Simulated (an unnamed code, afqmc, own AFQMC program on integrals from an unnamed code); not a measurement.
Timings for GeH3S: PBE, CCSDT(Q) and more

GeH3S has 5 atoms, and is taken here as neutral and with spin multiplicity 2. A run at the CCSDT(Q)/def2-TZVP level (103 basis functions) finished in 23 s in the unnamed code, on one NVIDIA H100 GPU and 1 thread of an AMD EPYC 7R13 (Zen 3).

Neighbour distances: Ge–S 1.99 Å, Ge–H 1.55 Å, S–H 1.34 Å. The geometry need not be a minimum. Single points, run with the unnamed code. Settings: cc-pVDZ (60 functions). Each run used 1 thread of an Arm Neoverse V1.

Method         Energy (hartree)  Correlation energy (hartree)  Dipole (D)  Wall time  Notes
BLYP           −2476.96123       –                             –           2.3 s      unrestricted
PBE            −2476.42725       –                             –           2.3 s      unrestricted
r²SCAN         −2476.88482       –                             0.96        7.0 s      unrestricted; also forces
HF             −2474.57739       –                             –           1.1 s      unrestricted
B3LYP          −2476.98585       –                             –           3.4 s      unrestricted
PBE0           −2476.52119       –                             0.95        4.1 s      unrestricted; also forces
ωB97M-V        −2476.77319       –                             0.91        16 s       unrestricted; also forces
B2PLYP         −2476.35472       –                             –           3.3 s      19 frozen orbitals; unrestricted
MP2            −2474.79483       −0.21941                      –           4.2 s      19 frozen orbitals; restricted open-shell; also forces
RPA@PBE        −2474.95244       −0.40591                      –           2.7 s      19 frozen orbitals; unrestricted
MRCISD+Q(3,3)  −2474.83462       –                             –           4.2 s      frozen core; restricted open-shell
CCSD           −2474.84933       −0.27195                      –           3.5 s      14 frozen orbitals; unrestricted
CCSD(T)        −2474.83626       −0.25887                      –           7.0 s      19 frozen orbitals; unrestricted; also forces
CCSDT(Q)       −2474.83758       −0.26018                      –           82 s       19 frozen orbitals; unrestricted

No ratio to PBE is drawn for the higher levels, because of different settings or searches for a lower state. CCSDT(Q) lies 1.32 millihartree below CCSD(T).

Another geometry was used too. Neighbour distances: Ge–S 2.23 Å, Ge–H 1.55 Å, S–H 1.35 Å. Single point, run with afqmc (an in-house AFQMC program). Settings: def2-TZVP (103 functions); unrestricted; 13 correlated electrons; integrals made beforehand; AFQMC/HF (phaseless, with the HF trial state; statistical error 1.00 millihartree). Result: energy −2474.97267 hartree.

The geometry is the same as just above. Single points, run with the unnamed code. Settings: unrestricted.

Method    Basis                       Energy (hartree)  Correlation energy (hartree)  Wall time  Hardware                                           Notes
PBE       def2-TZVP (103 functions)   −2476.49876       –                             1.8 s      1 thread, AMD EPYC 7R13 (Zen 3)
CCSD(T)   def2-TZVPP (132 functions)  −2474.98065       −0.33221                      3.5 s      1 × NVIDIA H100 + 1 thread, AMD EPYC 7R13 (Zen 3)  19 frozen orbitals
CCSDT(Q)  def2-TZVP (103 functions)   −2474.97093       −0.32351                      23 s       1 × NVIDIA H100 + 1 thread, AMD EPYC 7R13 (Zen 3)  19 frozen orbitals

No ratio to PBE/def2-TZVP is drawn for CCSD(T)/def2-TZVPP or CCSDT(Q)/def2-TZVP, since the runs differ in hardware or settings.

Neighbour distances at the start: Ge–S 2.20 Å, Ge–H 1.51 to 1.57 Å, S–H 1.42 Å. Geometry optimisation, run with the unnamed code. Settings: def2-SVP (65 functions); unrestricted. PBE0 took 40 s on one NVIDIA H100 GPU and 1 thread of an AMD EPYC 7R13 (Zen 3). Result: energy −2476.18527 hartree, dipole 1.15 D.

The CCSDT(Q)/def2-TZVP run was launched with:
    dft run in.yaml --threads 1 --pin off --events-out ev --progress --plain --max-ram 16896MiB --backend cuda --devices 0, --max-vram 18GiB

Times are wall-clock times, each measured once on a host shared with other jobs, which makes it rough. Other jobs may have used the GPU too. The times of the unnamed code are those of a development build of December 2026. Unless noted, its times include a search for a lower state from other starts. Results belong to these settings; their convergence is not shown here.
